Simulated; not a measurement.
# The cost of calculations on Ca2O3

Ca2O3 has 5 atoms, and is taken here with a charge of −1 and with spin multiplicity 2. A run at the CCSD(T)/def2-SVPD level (123 basis functions) finished in 82 s, on 4 threads of an Arm Neoverse V1, building on an earlier run. Every run below took under five minutes.

Neighbour distances: Ca–Ca 2.98 Å, Ca–O 2.07 to 2.23 Å, O–O 1.52 Å. Single points, run with an electronic-structure code. Settings: unrestricted; no search from other starts; started from an earlier run. Hardware for each run: 4 threads of an Arm Neoverse V1.

| Method | Basis | Energy (hartree) | Correlation energy (hartree) | Wall time | Notes |
| --- | --- | --- | --- | --- | --- |
| LDA | def2-TZVPD (192 functions) | −1575.81296 | – | 2.4 s |  |
| PBE-D4 | def2-TZVPD (192 functions) | −1580.39955 | – | 5.5 s | also forces |
| r²SCAN-D4 | def2-TZVPD (192 functions) | −1580.87880 | – | 12 s |  |
| CAM-B3LYP-D4 | def2-TZVPD (192 functions) | −1581.03154 | – | 20 s |  |
| PBE0-D4 | def2-TZVPD (192 functions) | −1580.44856 | – | 9.0 s |  |
| B2PLYP | def2-TZVPD (192 functions) | −1580.60361 | – | 13 s | 13 frozen orbitals |
| MP2 | def2-TZVPD (192 functions) | −1579.41000 | −1.18296 | 9.5 s | 13 frozen orbitals |
| CCSD(T) | def2-SVPD (123 functions) | −1578.75707 | −0.95209 | 82 s | 13 frozen orbitals |

No ratio to PBE-D4/def2-TZVPD is drawn for the higher levels, since the runs differ in settings. The highest filled level lies above zero in at least one run, where the extra charge is then held only by the finite basis. The T1 diagnostic reaches 0.066, so coupled cluster is less dependable here than usual.

The CCSD(T)/def2-SVPD run was launched with `dft run in.yaml --threads 4 --pin off --events-out ev --progress --plain --max-ram 4787MiB`.

Times are wall-clock times, each measured once on a shared host, where other jobs can slow it. The times of the program are those of a development build of December 2026. Results belong to these settings; their convergence is not shown here.
